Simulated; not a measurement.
# The cost of calculations on VSe2

VSe2 has 3 atoms, and is taken here with a charge of −1 and with spin multiplicity 1. A run at the PBE0-D4/def2-TZVPD level (162 basis functions) finished in 17 s, on 2 threads of an AMD EPYC 7R43 (Zen 3), building on an earlier run. Every run below took under a minute.

Neighbour distances: V–Se 2.18 Å. Single points, computed with an electronic-structure code. Settings: def2-TZVPD (162 functions); no search from other starts; started from an earlier run. Each one ran with 2 threads of an AMD EPYC 7R43 (Zen 3).
- PBE-D4: 3.9 s; energy −5746.28780 hartree
- r²SCAN-D4: 10 s; energy −5747.15957 hartree, HOMO–LUMO gap 0.24 eV
- PBE0-D4: 17 s; energy −5746.41429 hartree, HOMO–LUMO gap 2.22 eV

No ratio to PBE-D4 is drawn for r²SCAN-D4 or PBE0-D4, because of a start from an earlier run. The highest filled level lies above zero in at least one run, where the extra charge is then held only by the finite basis.

The PBE0-D4 run was launched with `dft run in.yaml --threads 2 --pin off --events-out ev --progress --plain --max-ram 4352MiB`.

Times are wall-clock times, each measured once on a shared host, where other jobs can slow it. The times of the program are those of a development build of December 2026. The results hold for the settings shown, and need not be converged.
